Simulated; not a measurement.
Timings for C3H8BrGaO: r²SCAN, CCSD(T) and more

C3H8BrGaO (SMILES CO[CH2][Ga]([CH3])[Br]) has 14 atoms, and is taken here as neutral and with spin multiplicity 1. A run at the CCSD(T)/def2-SVP level (160 basis functions) finished in 5.1 min, on 2 threads of an AMD EPYC (Zen 3).

Neighbour distances: Ga–Br 2.34 Å, Ga–C 1.97 to 2.00 Å, C–O 1.40 to 1.41 Å, C–H 1.10 to 1.11 Å. Single points, computed with an electronic-structure code. Each one ran with 2 threads of an AMD EPYC (Zen 3).

Method   Basis                       Energy (hartree)  Correlation energy (hartree)  Wall time  Notes
MP2      def2-TZVPP (332 functions)  −4690.17332       −1.26375                      75 s       22 frozen orbitals
CCSD(T)  def2-SVP (160 functions)    −4689.24941       −1.12631                      5.1 min    22 frozen orbitals

No cost ratio is given, since the runs differ in settings.

Another geometry was used too. Neighbour distances: Ga–Br 2.32 Å, Ga–C 2.05 to 2.10 Å, C–O 1.39 to 1.41 Å, C–H 1.09 to 1.12 Å. Single point, run with an electronic-structure code. Settings: def2-SVP (160 functions); no search from other starts. r²SCAN-D4 took 14 s on 2 threads of an AMD EPYC (Zen 3). Result: energy −4692.57352 hartree, HOMO–LUMO gap 3.91 eV.

The CCSD(T)/def2-SVP run was launched with:
    dft run input.yaml --threads 2 --pin off --max-ram 5220MiB --events-out events.jsonl --progress --plain --runs-dir runs

Each time is the wall time of a single run on a shared host, where other jobs can slow it. The times of the program are those of a development build of December 2026. Unless noted, its times include a search for a lower state from other starts. Results belong to these settings; their convergence is not shown here.
